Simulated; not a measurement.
# The cost of calculations on B9N9H24

B9N9H24 has 42 atoms, and is taken here with a charge of −1 and with spin multiplicity 2. A run at the PBE0-D4/def2-TZVP level (702 basis functions) finished in 30 s, on one NVIDIA H100 GPU and 2 threads of an AMD EPYC 7R13 (Zen 3). Every run below took under a minute.

Neighbour distances: B–N 1.57 to 1.62 Å, N–H 1.03 Å, B–H 1.23 Å. Single points, computed with an electronic-structure code. Settings: def2-TZVP (702 functions); unrestricted; no search from other starts; density fitting. Each run used one NVIDIA H100 GPU and 2 threads of an AMD EPYC 7R13 (Zen 3).
- PBE-D4 (started from an earlier run): 14 s; energy −730.82668 hartree
- LC-ωPBE (started from an earlier run): 26 s; energy −731.27197 hartree
- PBE0-D4: 30 s; energy −730.92834 hartree

No ratio to PBE-D4 is drawn for LC-ωPBE or PBE0-D4, because of different settings or a start from an earlier run. The highest filled level lies above zero in at least one run, where the extra charge is then held only by the finite basis.

The PBE0-D4 run was launched with `dft run in.yaml --threads 2 --pin off --events-out ev --progress --plain --max-ram 32768MiB --backend cuda --devices 0, --max-vram 18GiB`.

Times are wall-clock times, each measured once on a shared host, where other jobs can slow it. Other jobs may have used the GPU too. The times of the program are those of a development build of December 2026. The results hold for the settings shown, and need not be converged.
